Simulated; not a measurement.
# CBrClSi: results and run times by method

CBrClSi has 4 atoms, and is taken here as neutral and with spin multiplicity 1. A run at the CCSD(T)/def2-TZVPP level (163 basis functions) finished in 70 s, on 2 threads of an Arm Neoverse V1. Every run below took under five minutes.

Neighbour distances: Br–Cl 2.38 Å, C–Br 1.73 Å, Si–C 1.68 Å. Single points, run with an electronic-structure code. Settings: def2-TZVPP (163 functions). Hardware for each run: 2 threads of an Arm Neoverse V1.

| Method | Energy (hartree) | Correlation energy (hartree) | HOMO–LUMO gap (eV) | Wall time | Notes |
| --- | --- | --- | --- | --- | --- |
| PBE-D4 | −3361.06823 | – | – | 3.0 s |  |
| r²SCAN-D4 | −3361.72230 | – | – | 8.5 s |  |
| B3LYP-D4 | −3361.88442 | – | – | 4.0 s |  |
| PBE0-D4 | −3361.19613 | – | 2.22 | 4.5 s |  |
| ωB97M-V | −3361.60673 | – | – | 17 s |  |
| CCSD(T) | −3359.33773 | −0.81259 | – | 70 s | 20 frozen orbitals |

At the same numerical settings on the same kind of machine, r²SCAN-D4 took about 2.8 times as long as PBE-D4, ωB97M-V about 5.7 times and CCSD(T) about 23 times.

The CCSD(T) run was launched with `dft run in.yaml --threads 2 --pin off --events-out ev --progress --plain --max-ram 4352MiB`.

Each time is the wall time of a single run on a host shared with other jobs, which makes it rough. The program was a development build of December 2026, and later builds may differ in speed. Unless noted, its times include a search for a lower state from other starts. The results hold for the settings shown, and need not be converged.
